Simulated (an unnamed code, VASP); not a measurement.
# What PBE and HSE06 cost for YSe2

The system is a crystal of composition YSe2. A run at the HSE06 level (6 atoms, 4×4×4 k mesh) needed 3.0 min in the unnamed code, on 4 threads of an Arm Neoverse V2.

Cell: 6 atoms, space group Immm, edges of 7.537 Å, angles of 148.6°, 135.7° and 55.3°, 25.82 Å³ per atom. Single points with forces, stress and bands on a path, computed with the unnamed code. Settings: no spin polarisation. Each run used 4 threads of an Arm Neoverse V2.

| Method | Basis | k mesh | Gap (eV) | Pressure (GPa) | Largest force (eV/Å) | Wall time |
| --- | --- | --- | --- | --- | --- | --- |
| PBE | PAW, 420 eV | 8×8×8 | 0.26 | 0.6 | 0.262 | 14 s |
| r²SCAN | PAW, 500 eV | 8×8×8 | 0.52 | 0.0 | 0.001 | 21 s |
| HF | PAW, 420 eV | 4×4×4 | 6.75 | 6.3 | 0.348 | 3.2 min |
| HSE06 | PAW, 420 eV | 4×4×4 | 1.04 | −0.4 | 0.124 | 3.0 min |
| PBE0 | PAW, 420 eV | 4×4×4 | 1.71 | −0.4 | 0.133 | 2.9 min |

On like hardware and at like settings, PBE0 took about as long as HF.

The cell is the same as above. Single points with forces and stress, computed with VASP 6.6.1. Settings: plane waves to 520 eV with PAW (Se, Y_sv); no spin polarisation.

| Method | k mesh | Gap (eV) | Pressure (GPa) | Largest force (eV/Å) | Hardware | Notes |
| --- | --- | --- | --- | --- | --- | --- |
| PBE | 8×8×8 | 0.26 | 0.6 | 0.297 | 1 MPI rank, Intel Xeon 6975P-C (Granite Rapids) |  |
| r²SCAN | 6×6×6 | 0.54 | 0.0 | 0.013 | 1 MPI rank, Intel Xeon 6975P-C (Granite Rapids) | also fields on a grid |
| HSE06 | 4×4×4 | 1.05 | −0.6 | 0.146 | 4 MPI ranks, Intel Xeon 6975P-C (Granite Rapids) | PRECFOCK = Fast |

Starting cell: 6 atoms, space group Immm, edges of 7.549 Å, angles of 148.6°, 135.6° and 55.4°, 25.95 Å³ per atom. Relaxations of cell and atoms, run with the unnamed code. Settings: an 8×8×8 k mesh; no spin polarisation. Each run used 4 threads of an Arm Neoverse V2.

| Method | Basis | Relaxed volume (Å³/atom) | Gap (eV) | Wall time |
| --- | --- | --- | --- | --- |
| PBEsol | PAW, 420 eV | 23.71 | none | 2.2 min |
| r²SCAN | PAW, 500 eV | 25.82 | 0.52 | 86 s |

No cost ratio is given, since the runs differ in settings.

The HSE06 (unnamed code) run was launched with `dft run input.yaml --threads 4 --pin off --max-ram 5529MiB --backend cpu --events-out ev --progress --plain --runs-dir out`.

Each time is the wall time of a single run on a host shared with other jobs, which makes it rough. The unnamed code was a development build of December 2026, and later builds may differ in speed. Gaps are read on the k mesh, which can miss the band edges. Results belong to these settings; their convergence is not shown here.
